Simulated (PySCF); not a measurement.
What WP04 and B3LYP cost for C6H12O2

C6H12O2 (SMILES CC(C)(C)COC=O) has 20 atoms, and is taken here as neutral and with spin multiplicity 1. A run at the B3LYP/def2-SVPD level (262 basis functions) needed 59 s in PySCF, on 1 thread of an AMD EPYC. Every run below took under five minutes.

Neighbour distances: C–O 1.20 to 1.43 Å, C–C 1.53 Å, C–H 1.10 to 1.11 Å. NMR calculation, run with PySCF 2.14.0 (with in-house routines). Settings: pcSseg-1 (196 functions); density fitting; continuum solvent, chloroform. WP04 took 83 s on 1 thread of an AMD EPYC. Result: mean C shielding 112.9 ppm, mean H shielding 29.51 ppm, HOMO–LUMO gap 7.26 eV.

The geometry is the same as above. Single point, run with PySCF 2.14.0 (with in-house routines). Settings: def2-SVPD (262 functions); density fitting; continuum solvent, chloroform. B3LYP took 59 s on 1 thread of an AMD EPYC. Result: energy −386.07535 hartree, HOMO–LUMO gap 7.87 eV, dipole 2.67 D.

Each time is the wall time of a single run on a host shared with other jobs, which makes it rough. The results hold for the settings shown, and need not be converged.
